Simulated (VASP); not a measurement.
# CeRh3B: results and run times by method

The system is a crystal of composition CeRh3B. A run at the r²SCAN+U level (5 atoms, 6×6×6 k mesh) finished in 39 min in VASP, with 1 MPI rank on an Intel Xeon.

Starting cell: 5 atoms, space group Pm-3m, edges of 4.213 Å, angles of 90°, 14.96 Å³ per atom. Relaxation of cell and atoms, run with VASP 6.6.1. Further output: populations. Settings: plane waves to 500 eV with PAW (B, Ce, Rh_pv); a 6×6×6 k mesh; spin-polarised. PBEsol took 5.7 min with 1 MPI rank on an Intel Xeon Platinum 8488C (Sapphire Rapids). Result: relaxed volume 14.59 Å³/atom, no gap.

Another cell: 5 atoms, space group Pm-3m, edges of 4.193 Å, angles of 90°, 14.74 Å³ per atom. Single point, run with VASP 6.6.1. Settings: plane waves to 800 eV with PAW (B, Ce, Rh_pv); a 6×6×6 k mesh; no spin polarisation; symmetry off. r²SCAN+U (U = 7.23 eV on Ce, 1.64 eV on Rh) took 39 min with 1 MPI rank on an Intel Xeon. Result: no gap, pressure 1.8 GPa.

The time of r²SCAN+U includes a first step with PBE, which took 13 min.

Each step of the r²SCAN+U run was launched with `mpirun -np 1 vasp_std > vasp.out`.

Each time is the wall time of a single run on a host shared with other jobs, which makes it rough. Some runs may not have reached the lowest state. The results hold for the settings shown, and need not be converged.
